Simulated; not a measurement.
# Timings for Ta2S4: LDA, CCSD(T) and more

Ta2S4 has 6 atoms, and is taken here with a charge of +1 and with spin multiplicity 2. A run at the CCSD(T)/def2-SVP level (136 basis functions) finished in 2.6 min, on 4 threads of an Arm Neoverse V2, building on an earlier run. Every run below took under five minutes.

Neighbour distances: Ta–Ta 2.58 Å, Ta–S 2.27 to 2.52 Å, S–S 2.14 Å. Single points, computed with an electronic-structure code. Settings: unrestricted; no search from other starts; core potential; started from an earlier run. Hardware for each run: 4 threads of an Arm Neoverse V2.

| Method | Basis | Energy (hartree) | Correlation energy (hartree) | Wall time | Notes |
| --- | --- | --- | --- | --- | --- |
| LDA | def2-TZVP (228 functions) | −1701.12826 | – | 4.0 s |  |
| revPBE-D4 | def2-TZVP (228 functions) | −1706.64577 | – | 9.0 s |  |
| B97M-V | def2-TZVP (228 functions) | −1706.36712 | – | 37 s |  |
| r²SCAN-D4 | def2-TZVP (228 functions) | −1706.73025 | – | 26 s |  |
| PBE0-D4 | def2-TZVP (228 functions) | −1706.19806 | – | 20 s |  |
| MP2 | def2-TZVP (228 functions) | −1704.18036 | −1.33553 | 12 s | 20 frozen orbitals |
| CCSD(T) | def2-SVP (136 functions) | −1703.37315 | −1.12804 | 2.6 min | 20 frozen orbitals |

No ratio to LDA/def2-TZVP is drawn for the higher levels, because of different settings or a start from an earlier run. ⟨S²⟩ of the unrestricted determinant reaches 1.37, against 0.75 for a pure spin state. The T1 diagnostic reaches 0.054, so coupled cluster is less dependable here than usual.

The CCSD(T)/def2-SVP run was launched with `dft run in.yaml --threads 4 --pin off --events-out ev --progress --plain --max-ram 4787MiB`.

Times are wall-clock times, each measured once on a host shared with other jobs, which makes it rough. The program was a development build of December 2026, and later builds may differ in speed. Results belong to these settings; their convergence is not shown here.
